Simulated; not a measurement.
# How long does CCSD(T) take for C2H6F3GeN?

C2H6F3GeN (SMILES [CH3][GeH]([NH2])[C](F)(F)F) has 13 atoms, and is taken here as neutral and with spin multiplicity 1. A run at the CCSD(T)/def2-SVP level (146 basis functions) finished in 78 s, on 2 threads of an Intel Xeon at 2.7 GHz. Every run below took under five minutes.

Neighbour distances include: Ge–N 1.83 Å, Ge–C 1.94 to 2.00 Å, C–F 1.35 to 1.36 Å, Ge–H 1.53 Å. Single points, computed with an electronic-structure code. Each run used 2 threads of an Intel Xeon at 2.7 GHz.

| Method | Basis | Energy (hartree) | Correlation energy (hartree) | Wall time | Notes |
| --- | --- | --- | --- | --- | --- |
| MP2 | def2-TZVPP (318 functions) | −2509.13049 | −1.55530 | 18 s | 15 frozen orbitals |
| CCSD(T) | def2-SVP (146 functions) | −2508.07093 | −1.29457 | 78 s | 15 frozen orbitals |

No ratio is drawn from the two times, since the runs differ in settings.

Another geometry was used too. Neighbour distances include: Ge–N 1.80 Å, Ge–C 1.97 to 2.04 Å, C–F 1.34 to 1.35 Å, Ge–H 1.51 Å. Single point, run with an electronic-structure code. Settings: def2-SVP (146 functions); no search from other starts. r²SCAN-D4 took 2.7 s on 2 threads of an Intel Xeon at 2.7 GHz. Result: energy −2510.33002 hartree.

The CCSD(T)/def2-SVP run was launched with `dft run input.yaml --threads 2 --pin off --max-ram 5220MiB --events-out events.jsonl --progress --plain --runs-dir runs`.

Each time is the wall time of a single run on a shared host, where other jobs can slow it. The times of the program are those of a development build of December 2026. Unless noted, its times include a search for a lower state from other starts. The results hold for the settings shown, and need not be converged.
